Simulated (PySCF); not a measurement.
# The cost of calculations on GdOCl

GdOCl has 3 atoms, and is taken here with a charge of −1 and with spin multiplicity 1. A run at the CAM-B3LYP level (63 basis functions) finished in 2.3 s in PySCF, on 2 threads of an Intel Xeon Platinum 8375C (Ice Lake), building on an earlier run.

Neighbour distances: Gd–Cl 2.80 Å, Gd–O 2.00 Å. Single points with forces, run with PySCF 2.14.0. Settings: Gd lcecp-0-SVP with ECP54, O def2-SVP, Cl def2-SVP (63 functions); density fitting; 8 f electrons in the core, outside the multiplicity; started from an earlier run. Each run used 2 threads of an Intel Xeon Platinum 8375C (Ice Lake).

| Method | Energy (hartree) | HOMO–LUMO gap (eV) | Wall time |
| --- | --- | --- | --- |
| BLYP | −565.17761 | 0.62 | 2.3 s |
| CAM-B3LYP | −565.15964 | 4.09 | 2.3 s |

No ratio is drawn from the two times, because of a start from an earlier run. The highest filled level lies above zero in at least one run, where the extra charge is then held only by the finite basis.

The CAM-B3LYP run was launched with `OMP_NUM_THREADS=2 python run.py`.

Each time is the wall time of a single run on a shared host, where other jobs can slow it. The results hold for the settings shown, and need not be converged.
